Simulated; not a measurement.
The cost of calculations on C5H5BClN

C5H5BClN (SMILES Bc1cccnc1Cl) has 13 atoms, and is taken here as neutral and with spin multiplicity 1. A run at the CCSD(T)/def2-SVP level (141 basis functions) took 16 s, on 2 threads of an Intel Xeon 6975P-C (Granite Rapids). Every run below took under a minute.

Neighbour distances include: C–Cl 1.75 Å, C–N 1.32 to 1.34 Å, C–C 1.39 to 1.42 Å, B–C 1.54 Å. Single points, computed with an electronic-structure code. Each run used 2 threads of an Intel Xeon 6975P-C (Granite Rapids).

Method   Basis                       Energy (hartree)  Correlation energy (hartree)  Wall time  Notes
MP2      def2-TZVPP (329 functions)  −732.23216        −1.25872                      11 s       12 frozen orbitals
CCSD(T)  def2-SVP (141 functions)    −731.62458        −1.10885                      16 s       12 frozen orbitals

No cost ratio is given, since the runs differ in settings.

Another geometry was used too. Neighbour distances include: C–Cl 1.72 Å, C–N 1.32 Å, C–C 1.38 to 1.41 Å, B–C 1.55 Å. Single point, run with an electronic-structure code. Settings: def2-SVP (141 functions); no search from other starts. r²SCAN-D4 took 1.6 s on 2 threads of an Intel Xeon 6975P-C (Granite Rapids). Result: energy −732.78336 hartree, HOMO–LUMO gap 3.47 eV.

The CCSD(T)/def2-SVP run was launched with:
    dft run input.yaml --threads 2 --pin off --max-ram 5220MiB --events-out events.jsonl --progress --plain --runs-dir runs

Each time is the wall time of a single run on a host shared with other jobs, which makes it rough. The times of the program are those of a development build of December 2026. Unless noted, its times include a search for a lower state from other starts. Results belong to these settings; their convergence is not shown here.
